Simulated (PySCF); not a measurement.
# Timings for C5H4FPS: revPBE, PBE0 and more

C5H4FPS (SMILES C=Cc1pc(F)cs1) has 12 atoms, and is taken here as neutral and with spin multiplicity 1. An NMR calculation at the PBE0/pcSseg-1 level (170 basis functions) finished in 33 s in PySCF, on 1 thread of an Arm Neoverse V1.

Neighbour distances include: C–S 1.71 to 1.74 Å, C–P 1.73 to 1.77 Å, C–F 1.35 Å, C–C 1.33 to 1.44 Å. NMR calculations, run with PySCF 2.14.0 (with in-house routines). Settings: density fitting. Each run used 1 thread of an Arm Neoverse V1.

| Method | Basis | Mean C shielding (ppm) | Mean H shielding (ppm) | HOMO–LUMO gap (eV) | Wall time | Notes |
| --- | --- | --- | --- | --- | --- | --- |
| revPBE | 6-31++G** (176 functions) | 56.8 | 25.34 | 2.82 | 28 s |  |
| CAM-B3LYP | 6-31G (88 functions) | 50.5 | 26.29 | 6.75 | 13 s |  |
| PBE0 | pcSseg-1 (170 functions) | 33.7 | 25.09 | 4.49 | 33 s | also field gradients, a triplet excitation and fields on a grid |

No ratio to revPBE/6-31++G** is drawn for CAM-B3LYP/6-31G or PBE0/pcSseg-1, since the runs differ in settings.

Times are wall-clock times, each measured once on a host shared with other jobs, which makes it rough. Results belong to these settings; their convergence is not shown here.
